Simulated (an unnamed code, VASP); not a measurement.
# Al2BN3: results and run times by method

The system is a crystal of composition Al2BN3. A run at the HSE06 level (6 atoms, 6×6×6 k mesh) finished in 3.7 min in the unnamed code, on 4 threads of an Intel Xeon at 2.5 GHz (Skylake/Cascade Lake).

Cell: 6 atoms, space group Imm2, edges of 5.050 Å, angles of 146.5°, 60.5° and 131.2°, 8.83 Å³ per atom. Single points with forces, stress and bands on a path, computed with the unnamed code. Settings: no spin polarisation. Each one ran with 4 threads of an Intel Xeon at 2.5 GHz (Skylake/Cascade Lake).

| Method | Basis | k mesh | Gap (eV) | Pressure (GPa) | Largest force (eV/Å) | Wall time | Notes |
| --- | --- | --- | --- | --- | --- | --- | --- |
| PBE | PAW, 420 eV | 10×10×10 | 3.04 | 4.6 | 0.275 | 12 s | also fields on a grid |
| r²SCAN | PAW, 500 eV | 10×10×10 | 3.60 | 0.0 | 0.004 | 24 s | also fields on a grid |
| HSE06 | PAW, 420 eV | 6×6×6 | 4.27 | −1.7 | 0.192 | 3.7 min |  |
| PBE0 | PAW, 420 eV | 6×6×6 | 5.01 | −1.7 | 0.181 | 4.6 min |  |

No ratio to PBE is drawn for r²SCAN, HSE06 or PBE0, since the runs differ in settings.

Starting cell: 6 atoms, space group Imm2, edges of 5.083 Å, angles of 146.5°, 60.5° and 131.2°, 9.00 Å³ per atom. Relaxation of cell and atoms, run with VASP 6.6.1. Settings: plane waves to 600 eV with PAW (Al, B, N); a 10×10×10 k mesh; no spin polarisation; r²SCAN. Result: relaxed volume 8.83 Å³/atom, gap 3.60 eV.

The HSE06 run was launched with `dft run input.yaml --threads 4 --pin off --max-ram 6451MiB --backend cpu --events-out ev --progress --plain --runs-dir out`.

Each time is the wall time of a single run on a shared host, where other jobs can slow it. The unnamed code was a development build of December 2026, and later builds may differ in speed. Gaps are read on the k mesh, which can miss the band edges. Results belong to these settings; their convergence is not shown here.
